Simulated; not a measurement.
C4H5F at 11 levels of theory: results, times and hardware

C4H5F (SMILES CC1(F)C=C1) has 10 atoms, and is taken here as neutral and with spin multiplicity 1. A run at the CCSD(T)/def2-TZVPP level (225 basis functions) finished in 3.2 min, on 2 threads of an Arm Neoverse V1. Every run below took under five minutes.

Neighbour distances: C–F 1.40 Å, C–C 1.30 to 1.50 Å, C–H 1.08 to 1.09 Å. Single points, run with an electronic-structure code. Each one ran with 2 threads of an Arm Neoverse V1.

Method      Basis                       Energy (hartree)  Correlation energy (hartree)  HOMO–LUMO gap (eV)  Dipole (D)  Wall time  Notes
LDA         def2-TZVPP (225 functions)  −253.20587        –                             5.16                –           1.6 s
BLYP-D4     def2-TZVPP (225 functions)  −255.22264        –                             5.34                –           2.9 s
B97M-V      def2-TZVPP (225 functions)  −255.26120        –                             6.06                –           14 s
r²SCAN-D4   def2-TZVPP (225 functions)  −255.15472        –                             5.83                2.13        7.5 s      also forces
HSE06-D4    def2-TZVPP (225 functions)  −254.99635        –                             7.04                –           4.3 s
PBE0-D4     def2-TZVPP (225 functions)  −255.01016        –                             7.83                –           4.0 s
r²SCAN0-D4  def2-TZVPP (225 functions)  −255.12527        –                             8.15                –           7.5 s
PBE-QIDH    def2-TZVPP (225 functions)  −254.96542        –                             –                   –           7.5 s      5 frozen orbitals
MP2         def2-QZVPP (435 functions)  −254.80333        −0.96172                      –                   –           33 s       5 frozen orbitals
RPA@PBE     def2-TZVPP (225 functions)  −255.20328        −1.42168                      –                   –           8.5 s      5 frozen orbitals
CCSD(T)     def2-TZVPP (225 functions)  −254.79180        −0.96140                      –                   –           3.2 min    5 frozen orbitals

At the same numerical settings on the same kind of machine, PBE-QIDH/def2-TZVPP took about 4.6 times as long as LDA/def2-TZVPP, RPA@PBE/def2-TZVPP about 5.2 times and CCSD(T)/def2-TZVPP about 110 times. No ratio to LDA/def2-TZVPP is drawn for r²SCAN-D4/def2-TZVPP or MP2/def2-QZVPP, since the runs differ in settings.

The CCSD(T)/def2-TZVPP run was launched with:
    dft run in.yaml --threads 2 --pin off --events-out ev --progress --plain --max-ram 4352MiB

Each time is the wall time of a single run on a host shared with other jobs, which makes it rough. The program was a development build of December 2026, and later builds may differ in speed. Unless noted, its times include a search for a lower state from other starts. Results belong to these settings; their convergence is not shown here.
